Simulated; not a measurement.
# How long does HSE06 take for HfZrCN?

The system is a crystal of composition HfZrCN. A run at the HSE06 level (4 atoms, 6×6×6 k mesh) needed 2.5 min, on one NVIDIA H100 GPU and 2 threads of an AMD EPYC 7R13 (Zen 3).

Cell: 4 atoms, space group R3m, edges of 5.685 Å, angles of 33.5°, 12.45 Å³ per atom. Single points with forces and stress, run with an electronic-structure code. Settings: no spin polarisation.
- PBE (plane waves to 420 eV with PAW; 9×9×9 mesh): 8.3 s on 2 threads of an Intel Xeon at 2.7 GHz; no gap, pressure −0.9 GPa, largest force 0.240 eV/Å
- r²SCAN (plane waves to 500 eV with PAW; 9×9×9 mesh; also bands on a path): 34 s on 2 threads of an Arm Neoverse V1; no gap, pressure −2.7 GPa, largest force 0.176 eV/Å
- HSE06 (plane waves to 420 eV with PAW; 6×6×6 mesh; also bands on a path): 2.5 min on one NVIDIA H100 GPU and 2 threads of an AMD EPYC 7R13 (Zen 3); no gap, pressure −4.7 GPa, largest force 0.291 eV/Å
- PBE0 (plane waves to 420 eV with PAW; 6×6×6 mesh): 54 s on one NVIDIA H100 GPU and 2 threads of an AMD EPYC 7R13 (Zen 3); no gap, pressure −4.7 GPa, largest force 0.302 eV/Å

No ratio to PBE is drawn for r²SCAN, HSE06 or PBE0, since the runs differ in hardware and settings.

Starting cell: 4 atoms, space group R3m, edges of 5.685 Å, angles of 33.5°, 12.45 Å³ per atom. Relaxation of cell and atoms, run with an electronic-structure code. Settings: plane waves to 500 eV with PAW; an 18×18×18 k mesh; no spin polarisation. r²SCAN took 29 min on 1 thread of an Arm Neoverse V1. Result: relaxed volume 12.32 Å³/atom, no gap.

The r²SCAN (relaxation) run was launched with `dft run input.yaml --threads 1 --pin off --max-ram 2560MiB --backend cpu --events-out ev --progress --plain --runs-dir out`.

Each time is the wall time of a single run on a host shared with other jobs, which makes it rough. Other jobs may have used the GPU too. The program was a development build of December 2026, and later builds may differ in speed. Results belong to these settings; their convergence is not shown here.
